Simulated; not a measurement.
# CH5BeN at 4 levels of theory: results, times and hardware

CH5BeN has 8 atoms, and is taken here with a charge of −1 and with spin multiplicity 2. A run at the CCSD(T)/def2-TZVPD level (141 basis functions) finished in 13 s, on 4 threads of an AMD EPYC 9R45 (Zen 5), building on an earlier run.

Neighbour distances: Be–N 1.51 Å, Be–C 1.69 Å, N–H 1.01 Å, C–H 1.09 to 1.10 Å. Single points, computed with an electronic-structure code. Settings: def2-TZVPD (141 functions); unrestricted. Hardware for each run: 4 threads of an AMD EPYC 9R45 (Zen 5).

| Method | Energy (hartree) | Correlation energy (hartree) | Wall time | Notes |
| --- | --- | --- | --- | --- |
| PBE-D4 | −110.51204 | – | 0.85 s | no search from other starts; started from an earlier run |
| r²SCAN-D4 | −110.59720 | – | 1.8 s | no search from other starts; started from an earlier run |
| PBE0-D4 | −110.52604 | – | 1.8 s |  |
| CCSD(T) | −110.42708 | −0.52470 | 13 s | 2 frozen orbitals; no search from other starts; started from an earlier run |

No ratio to PBE-D4 is drawn for r²SCAN-D4, PBE0-D4 or CCSD(T), because of different settings or a start from an earlier run. The highest filled level lies above zero in at least one run, where the extra charge is then held only by the finite basis.

The CCSD(T) run was launched with `dft run in.yaml --threads 4 --pin off --events-out ev --progress --plain --max-ram 3916MiB`.

Times are wall-clock times, each measured once on a host shared with other jobs, which makes it rough. The times of the program are those of a development build of December 2026. Unless noted, its times include a search for a lower state from other starts. The results hold for the settings shown, and need not be converged.
